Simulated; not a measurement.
# How long does CCSD(T) take for C5H3BrOS?

C5H3BrOS (SMILES O=Cc1sccc1Br) has 11 atoms, and is taken here as neutral and with spin multiplicity 1. A run at the CCSD(T)/def2-SVP level (149 basis functions) needed 2.3 min, on 2 threads of an AMD EPYC (Zen 3).

Neighbour distances include: C–Br 1.89 Å, C–S 1.72 to 1.74 Å, C–O 1.21 Å, C–C 1.38 to 1.46 Å. Single points, computed with an electronic-structure code. Each run used 2 threads of an AMD EPYC (Zen 3).
- MP2 (def2-TZVPP, 318 functions; 20 frozen orbitals): 38 s; energy −3237.43937 hartree, correlation energy −1.46268 hartree
- CCSD(T) (def2-SVP, 149 functions; 20 frozen orbitals): 2.3 min; energy −3236.48492 hartree, correlation energy −1.26883 hartree

No cost ratio is given, since the runs differ in settings.

Another geometry was used too. Neighbour distances include: C–Br 1.87 Å, C–S 1.71 to 1.74 Å, C–O 1.20 Å, C–C 1.36 to 1.45 Å. Single point, run with an electronic-structure code. Settings: def2-SVP (149 functions); no search from other starts. r²SCAN-D4 took 5.4 s on 2 threads of an AMD EPYC (Zen 3). Result: energy −3239.07379 hartree, HOMO–LUMO gap 3.19 eV.

The CCSD(T)/def2-SVP run was launched with `dft run input.yaml --threads 2 --pin off --max-ram 5220MiB --events-out events.jsonl --progress --plain --runs-dir runs`.

Each time is the wall time of a single run on a shared host, where other jobs can slow it. The times of the program are those of a development build of December 2026. Unless noted, its times include a search for a lower state from other starts. Results belong to these settings; their convergence is not shown here.
